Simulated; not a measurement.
Timings for BSnPH4: HF and r²SCAN

BSnPH4 (SMILES [BH3-][Sn+]=[PH]) has 7 atoms, and is taken here as neutral and with spin multiplicity 1. A run at the r²SCAN-D4/def2-SVP level (78 basis functions) finished in 2.7 s, on 1 thread of an Arm Neoverse V2. Every run below took under ten seconds.

Neighbour distances: Sn–P 2.36 Å, B–Sn 2.42 Å, P–H 1.39 Å, B–H 1.18 to 1.19 Å. Single points, run with an electronic-structure code. Hardware for each run: 1 thread of an Arm Neoverse V2.

Method     Basis                    Energy (hartree)  HOMO–LUMO gap (eV)  Wall time  Notes
r²SCAN-D4  def2-SVP (78 functions)  −582.75899        1.91                2.7 s      no search from other starts; core potential
HF         STO-3G (45 functions)    −6326.80372       –                   1.1 s

No ratio is drawn from the two times, since the runs differ in settings.

The r²SCAN-D4/def2-SVP run was launched with:
    dft run input.yaml --threads 1 --pin off --max-ram 2610MiB --events-out events.jsonl --progress --plain --runs-dir runs

Each time is the wall time of a single run on a shared host, where other jobs can slow it. The program was a development build of December 2026, and later builds may differ in speed. Unless noted, its times include a search for a lower state from other starts. Results belong to these settings; their convergence is not shown here.
